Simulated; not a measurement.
# The cost of calculations on Si20C20Cl2

The system is a slab of composition Si20C20Cl2. A run at the HSE06-D3(BJ) level (42 atoms, 3×2×1 k mesh) finished in 15 min, on 4 threads of an AMD EPYC (Zen 3).

Cell: 42 atoms, edges of 6.166, 8.720 and 21.666 Å, angles of 90°. Single points, run with an electronic-structure code. Settings: a 3×2×1 k mesh; no spin polarisation. Each one ran with 4 threads of an AMD EPYC (Zen 3).

| Method | Basis | Gap (eV) | Largest force (eV/Å) | Wall time | Notes |
| --- | --- | --- | --- | --- | --- |
| LDA | PAW, 420 eV | none | 3.587 | 47 s | also forces |
| PBE | PAW, 420 eV | none | 3.381 | 46 s | also forces |
| r²SCAN | PAW, 500 eV | 0.06 | 3.839 | 2.0 min | also forces |
| HSE06-D3(BJ) | PAW, 420 eV | 0.51 | – | 15 min |  |

No ratio to PBE is drawn for r²SCAN or HSE06-D3(BJ), since the runs differ in settings. HSE06-D3(BJ) gives a gap of 0.51 eV where PBE gives none. The forces show that the atoms are well away from equilibrium.

The HSE06-D3(BJ) run was launched with `dft run input.yaml --threads 4 --pin off --max-ram 8192MiB --backend cpu --events-out ev --progress --plain --runs-dir out`.

Each time is the wall time of a single run on a host shared with other jobs, which makes it rough. The times of the program are those of a development build of December 2026. Gaps lie between the cell's highest filled and lowest empty level on the k mesh. The results hold for the settings shown, and need not be converged.
